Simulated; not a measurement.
The cost of calculations on ZrPb3O8

The system is a crystal of composition ZrPb3O8. A relaxation of cell and atoms at the r²SCAN level (12 atoms, 8×6×8 k mesh) took 11 min, on 2 threads of an Intel Xeon Platinum 8488C (Sapphire Rapids).

Starting cell: 12 atoms, space group C222, edges of 5.903, 5.903 and 6.124 Å, angles of 90°, 118.8° and 90°, 15.58 Å³ per atom. Relaxation of cell and atoms, run with an electronic-structure code. Settings: plane waves to 500 eV with PAW; an 8×6×8 k mesh; no spin polarisation. r²SCAN took 11 min on 2 threads of an Intel Xeon Platinum 8488C (Sapphire Rapids). Result: relaxed volume 15.61 Å³/atom, gap 1.22 eV.

Starting cell: 12 atoms, space group C222, edges of 5.984, 5.984 and 6.208 Å, angles of 90°, 118.8° and 90°, 16.23 Å³ per atom. Relaxation of cell and atoms, run with an electronic-structure code. Settings: plane waves to 420 eV with PAW; an 8×6×8 k mesh; no spin polarisation. PBE took 9.0 min on 2 threads of an Arm Neoverse V1. Result: relaxed volume 16.23 Å³/atom, gap 0.61 eV.

The r²SCAN run was launched with:
    dft run input.yaml --threads 2 --pin off --max-ram 5120MiB --backend cpu --events-out ev --progress --plain --runs-dir out

Each time is the wall time of a single run on a shared host, where other jobs can slow it. The times of the program are those of a development build of December 2026. Gaps are read on the k mesh, which can miss the band edges. Results belong to these settings; their convergence is not shown here.
